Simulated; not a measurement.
# What PBE and CCSD(T) cost for Si3H7O3Cl

Si3H7O3Cl has 14 atoms, and is taken here as neutral and with spin multiplicity 1. A run at the CCSD(T)/def2-TZVPP level (359 basis functions) finished in 39 s, on one NVIDIA H100 GPU and 4 threads of an AMD EPYC 7R13 (Zen 3). Every run below took under a minute.

Neighbour distances: Si–Cl 2.05 Å, Si–O 1.60 to 1.64 Å, Si–H 1.48 Å, O–H 0.96 Å. The geometry need not be a minimum. Single points, run with an electronic-structure code. Each one ran with one NVIDIA H100 GPU and 4 threads of an AMD EPYC 7R13 (Zen 3).

| Method | Basis | Energy (hartree) | Correlation energy (hartree) | HOMO–LUMO gap (eV) | Wall time | Notes |
| --- | --- | --- | --- | --- | --- | --- |
| LDA | def2-TZVPP (359 functions) | −1552.38789 | – | – | 9.0 s |  |
| PBE-D4 | def2-TZVPP (359 functions) | −1558.12034 | – | – | 8.0 s |  |
| B97M-V | def2-TZVPP (359 functions) | −1558.60011 | – | – | 13 s |  |
| r²SCAN-D4 | def2-TZVPP (359 functions) | −1558.79416 | – | – | 11 s |  |
| B3LYP-D4 | def2-TZVPP (359 functions) | −1559.11217 | – | – | 7.5 s |  |
| PBE0-D4 | def2-TZVPP (359 functions) | −1558.25221 | – | 8.83 | 8.0 s |  |
| ωB97M-V | def2-TZVPP (359 functions) | −1558.85668 | – | – | 11 s |  |
| PBE-QIDH | def2-TZVPP (359 functions) | −1557.88665 | – | – | 13 s | 23 frozen orbitals |
| MP2 | def2-QZVPP (661 functions) | −1556.85577 | −1.35706 | – | 17 s | 23 frozen orbitals |
| RPA@PBE | def2-TZVPP (359 functions) | −1557.39904 | −2.05242 | – | 11 s | 23 frozen orbitals |
| CCSD(T) | def2-TZVPP (359 functions) | −1556.80428 | −1.35883 | – | 39 s | 23 frozen orbitals |

No ratio to PBE-D4/def2-TZVPP is drawn for the higher levels, because of different settings or a GPU on a shared host. A busy host probably lengthened the runs of LDA/def2-TZVPP, PBE-D4/def2-TZVPP and r²SCAN-D4/def2-TZVPP.

The CCSD(T)/def2-TZVPP run was launched with `dft run in.yaml --threads 4 --pin off --events-out ev --progress --plain --max-ram 66560MiB --backend cuda --devices 0, --max-vram 37GiB`.

Times are wall-clock times, each measured once on a shared host, where other jobs can slow it. Other jobs may have used the GPU too. The program was a development build of December 2026, and later builds may differ in speed. Unless noted, its times include a search for a lower state from other starts. The results hold for the settings shown, and need not be converged.
